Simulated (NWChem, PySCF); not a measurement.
# MgNH3O: results and run times by method

MgNH3O (SMILES [NH2][Mg][OH]) has 6 atoms, and is taken here as neutral and with spin multiplicity 1. A run at the MP2/pcseg-1 level (53 basis functions) took 4.5 s in NWChem, on 1 thread of an Intel Xeon Platinum 8375C (Ice Lake).

Neighbour distances: Mg–O 1.77 Å, Mg–N 1.88 Å, O–H 0.95 Å, N–H 1.01 Å. Single points, computed with NWChem 7.3.0.

| Method | Basis | Energy (hartree) | Correlation energy (hartree) | Dipole (D) | Wall time | Hardware | Notes |
| --- | --- | --- | --- | --- | --- | --- | --- |
| BLYP-D3(BJ) | pcseg-2 (121 functions) | −331.97475 | – | 0.69 | 33 s | 1 thread, Intel Xeon 6975P-C (Granite Rapids) | also forces |
| TPSS-D3(BJ) | 6-31+G* | −331.92854 | – | – | 9.9 s | 1 thread, Intel Xeon Platinum 8375C (Ice Lake) |  |
| HF | pcseg-2 (121 functions) | −330.77643 | – | 0.78 | 38 s | 1 thread, Intel Xeon Platinum 8488C (Sapphire Rapids) | also forces |
| B3LYP | cc-pVDZ (61 functions) | −331.93298 | – | 0.67 | 14 s | 1 thread, Intel Xeon Platinum 8488C (Sapphire Rapids) |  |
| MP2 | pcseg-1 (53 functions) | −331.04942 | −0.39530 | – | 4.5 s | 1 thread, Intel Xeon Platinum 8375C (Ice Lake) | 3 frozen orbitals |
| CCSD(T) | 3-21G (37 functions) | −329.11930 | −0.26516 | – | 5.4 s | 1 thread, Intel Xeon Platinum 8581C (Emerald Rapids) | 3 frozen orbitals |

No ratio to BLYP-D3(BJ)/pcseg-2 is drawn for the higher levels, since the runs differ in hardware and settings.

The geometry is the same as above. Single points, run with PySCF 2.14.0.

| Method | Basis | Energy (hartree) | Correlation energy (hartree) | HOMO–LUMO gap (eV) | Dipole (D) | Notes |
| --- | --- | --- | --- | --- | --- | --- |
| PBE | 6-31G** (61 functions) | −331.61306 | – | 3.13 | 0.64 | also forces |
| HF | def2-SVP (61 functions) | −330.55031 | – | 10.83 | 0.83 | also forces |
| PBE0 | def2-SVP (61 functions) | −331.49007 | – | 5.36 | 0.75 | also forces |
| MP2 | pcseg-1 (53 functions) | −331.04942 | −0.39530 | – | – | 3 frozen orbitals |

The MP2/pcseg-1 (NWChem) run was launched with `nwchem geom.nw > geom.out`.

Each time is the wall time of a single run on a shared host, where other jobs can slow it. The results hold for the settings shown, and need not be converged.
